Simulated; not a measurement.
# How long does r²SCAN take for BSiPH6O?

BSiPH6O has 10 atoms, and is taken here as neutral and with spin multiplicity 1. A run at the r²SCAN-D4/def2-SVP level (94 basis functions) needed 1.9 s, on 2 threads of an AMD EPYC (Zen 3).

Neighbour distances include: P–O 1.62 Å, B–Si 1.97 Å, P–H 1.41 Å, O–H 0.97 Å. No bond of normal length joins BSiH3 and PH3O, which come within 2.07 Å. Single points, computed with an electronic-structure code. Each one ran with 2 threads of an AMD EPYC (Zen 3).

| Method | Basis | Energy (hartree) | Wall time | Notes |
| --- | --- | --- | --- | --- |
| r²SCAN-D4 | def2-SVP (94 functions) | −734.00102 | 1.9 s | no search from other starts |
| HF | STO-3G (34 functions) | −724.06570 | 0.31 s |  |

No ratio is drawn from the two times, since the runs differ in settings.

The r²SCAN-D4/def2-SVP run was launched with `dft run input.yaml --threads 2 --pin off --max-ram 4350MiB --events-out events.jsonl --progress --plain --runs-dir runs`.

Each time is the wall time of a single run on a shared host, where other jobs can slow it. The program was a development build of December 2026, and later builds may differ in speed. Unless noted, its times include a search for a lower state from other starts. The results hold for the settings shown, and need not be converged.
